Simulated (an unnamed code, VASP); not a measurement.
# La16O25 at 5 levels of theory: results, times and hardware

The system is a supercell of composition La16O25 with a charge of −2 per cell. A run at the HSE06 level (41 atoms, 1×1×1 shifted k mesh) needed 52 s in the unnamed code, on 8 threads of an AMD EPYC 9R45 (Zen 5).

Cell: 41 atoms, edges of 7.881, 7.881 and 12.376 Å, angles of 90°, 90° and 120°, 16.24 Å³ per atom. Single points with forces, computed with the unnamed code. Settings: no spin polarisation. Hardware for each run: 8 threads of an AMD EPYC 9R45 (Zen 5).

| Method | Basis | k mesh | Gap (eV) | Largest force (eV/Å) | Wall time |
| --- | --- | --- | --- | --- | --- |
| LDA | PAW (an earlier set), 420 eV | 1×1×1 shifted | 3.28 | 0.323 | 3.0 s |
| PBE | PAW (an earlier set), 420 eV | 2×2×2 shifted | 3.30 | 0.184 | 8.2 s |
| r²SCAN | PAW (an earlier set), 500 eV | 1×1×1 shifted | 3.74 | 0.031 | 4.3 s |
| HSE06 | PAW (an earlier set), 420 eV | 1×1×1 shifted | 4.84 | 0.247 | 52 s |

With matching settings and hardware, HSE06 took about 17 times as long as LDA. No ratio to LDA is drawn for r²SCAN, since the runs differ in settings. From LDA to HSE06 the gap goes from 3.28 to 4.84 eV.

Cell: 41 atoms, edges of 7.881, 7.881 and 12.376 Å, angles of 90°, 90° and 120°, 16.24 Å³ per atom. Its atoms' positions may differ from those above. Single points with forces and stress, computed with VASP 6.6.1. Settings: plane waves to 520 eV with PAW (La, O); a 1×1×1 k mesh; no spin polarisation.

| Method | Largest force (eV/Å) | Hardware | Notes |
| --- | --- | --- | --- |
| PBE | 0.016 | 1 MPI rank, Intel Xeon |  |
| PBE0 | 0.207 | 1 × NVIDIA H100 + 1 MPI rank, AMD EPYC 7R13 (Zen 3) | PRECFOCK = Fast |

The HSE06 run was launched with `dft run input.yaml --threads 8 --pin off --max-ram 18841MiB --backend cpu --events-out ev --progress --plain --runs-dir out`.

Each time is the wall time of a single run on a shared host, where other jobs can slow it. The times of the unnamed code are those of a development build of December 2026. Gaps lie between the cell's highest filled and lowest empty level on the k mesh. The 1×1×1 mesh is coarse, and a denser one would cost more. The results hold for the settings shown, and need not be converged.
